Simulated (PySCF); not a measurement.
# Timings for C4H7F3Si: CAM-B3LYP and PBE0

C4H7F3Si (SMILES C=CC[SiH2]C(F)(F)F) has 15 atoms, and is taken here as neutral and with spin multiplicity 1. An NMR calculation at the PBE0/pcSseg-1 level (178 basis functions) took 17 s in PySCF, on 1 thread of an Intel Xeon 6975P-C (Granite Rapids). Every run below took under a minute.

Neighbour distances include: Si–C 1.88 to 1.93 Å, C–F 1.34 to 1.35 Å, C–C 1.33 to 1.49 Å, Si–H 1.49 Å. TDDFT calculation with polarisability, computed with PySCF 2.14.0 (with in-house routines). Settings: def2-SVPD (229 functions); density fitting; continuum solvent, benzene. CAM-B3LYP (6 singlets) took 32 s on 1 thread of an Intel Xeon 6975P-C (Granite Rapids). Result: lowest singlet excitation 6.70 eV, HOMO–LUMO gap 9.69 eV.

The geometry is the same as above. NMR calculation, run with PySCF 2.14.0 (with in-house routines). Settings: pcSseg-1 (178 functions); density fitting; continuum solvent, cyclohexane. PBE0 took 17 s on 1 thread of an Intel Xeon 6975P-C (Granite Rapids). Result: mean C shielding 80.4 ppm, mean H shielding 27.11 ppm, HOMO–LUMO gap 7.35 eV.

Each time is the wall time of a single run on a host shared with other jobs, which makes it rough. The results hold for the settings shown, and need not be converged.
